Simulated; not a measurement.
# La2H4O5 at 3 levels of theory: results, times and hardware

La2H4O5 has 11 atoms, and is taken here with a charge of +1 and with spin multiplicity 2. A run at the PBE0-D4/def2-TZVP level (259 basis functions) finished in 21 s, on 4 threads of an Arm Neoverse V2. Every run below took under a minute.

Neighbour distances include: La–La 3.43 Å, La–O 2.26 to 2.73 Å, O–O 1.42 Å, La–H 2.18 Å. Single points, run with an electronic-structure code. Settings: def2-TZVP (259 functions); unrestricted; no search from other starts; core potential. Each run used 4 threads of an Arm Neoverse V2.

| Method | Energy (hartree) | Wall time | Notes |
| --- | --- | --- | --- |
| LDA | −438.84115 | 5.5 s | started from an earlier run |
| PBE-D4 | −441.32008 | 11 s | started from an earlier run |
| PBE0-D4 | −441.22478 | 21 s |  |

No ratio to PBE-D4 is drawn for PBE0-D4, since the runs differ in settings.

The PBE0-D4 run was launched with `dft run in.yaml --threads 4 --pin off --events-out ev --progress --plain --max-ram 4787MiB`.

Each time is the wall time of a single run on a shared host, where other jobs can slow it. The program was a development build of December 2026, and later builds may differ in speed. Results belong to these settings; their convergence is not shown here.
